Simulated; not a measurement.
# How long does CCSD(T) take for C2HGeSn?

C2HGeSn (SMILES C#[C][Ge]#[Sn]) has 5 atoms, and is taken here as neutral and with spin multiplicity 2. A run at the CCSD(T)/def2-SVP level (91 basis functions) took 26 s, on 2 threads of an Arm Neoverse V2. Every run below took under a minute.

Neighbour distances: Sn–Ge 2.46 Å, Ge–C 1.87 Å, C–C 1.24 Å, C–H 1.08 Å. Single points, computed with an electronic-structure code. Settings: unrestricted; core potential. Each one ran with 2 threads of an Arm Neoverse V2.

| Method | Basis | Energy (hartree) | Correlation energy (hartree) | Wall time | Notes |
| --- | --- | --- | --- | --- | --- |
| MP2 | def2-TZVPP (174 functions) | −2365.76091 | −0.78541 | 47 s | 15 frozen orbitals |
| CCSD(T) | def2-SVP (91 functions) | −2365.19451 | −0.57585 | 26 s | 15 frozen orbitals |

No ratio is drawn from the two times, since the runs differ in settings. ⟨S²⟩ of the unrestricted determinant reaches 1.66, against 0.75 for a pure spin state. The T1 diagnostic reaches 0.053, so coupled cluster is less dependable here than usual.

Another geometry was used too. Neighbour distances: Sn–Ge 2.37 Å, Ge–C 1.91 Å, C–C 1.21 Å, C–H 1.05 Å. Single point, run with an electronic-structure code. Settings: def2-SVP (91 functions); unrestricted; no search from other starts; core potential. r²SCAN-D4 took 8.4 s on 2 threads of an Intel Xeon 6975P-C (Granite Rapids). Result: energy −2367.71725 hartree.

The CCSD(T)/def2-SVP run was launched with `dft run input.yaml --threads 2 --pin off --max-ram 4350MiB --events-out events.jsonl --progress --plain --runs-dir runs`.

Times are wall-clock times, each measured once on a host shared with other jobs, which makes it rough. The times of the program are those of a development build of December 2026. Unless noted, its times include a search for a lower state from other starts. Results belong to these settings; their convergence is not shown here.
